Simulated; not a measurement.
# NaP2HF2 at 2 levels of theory: results, times and hardware

NaP2HF2 has 6 atoms, and is taken here as neutral and with spin multiplicity 3, which need not be its ground state. A run at the PBE0/def2-TZVPD level (210 basis functions) needed 76 s, on 1 thread of an Arm Neoverse V1. Every run below took under five minutes.

Neighbour distances include: P–P 2.13 Å, Na–P 2.75 to 3.05 Å, P–F 1.64 to 1.77 Å, Na–F 2.12 Å. Single point, computed with an electronic-structure code. Settings: def2-TZVPD (210 functions); unrestricted. PBE0 took 76 s on 1 thread of an Arm Neoverse V1. Result: energy −1044.83060 hartree.

Another geometry was used too. Neighbour distances include: P–P 2.06 Å, Na–P 2.66 to 2.85 Å, P–F 1.64 to 1.80 Å, Na–F 1.97 Å. Single point, computed with an electronic-structure code. Settings: def2-SVP (84 functions); unrestricted; no search from other starts. r²SCAN-D4 took 9.3 s on 1 thread of an Arm Neoverse V1. Result: energy −1044.65112 hartree.

The PBE0/def2-TZVPD run was launched with `dft run input.yaml --threads 1 --pin off --max-ram 2610MiB --events-out events.jsonl --progress --plain --runs-dir runs`.

Each time is the wall time of a single run on a host shared with other jobs, which makes it rough. The program was a development build of December 2026, and later builds may differ in speed. Unless noted, its times include a search for a lower state from other starts. The results hold for the settings shown, and need not be converged.
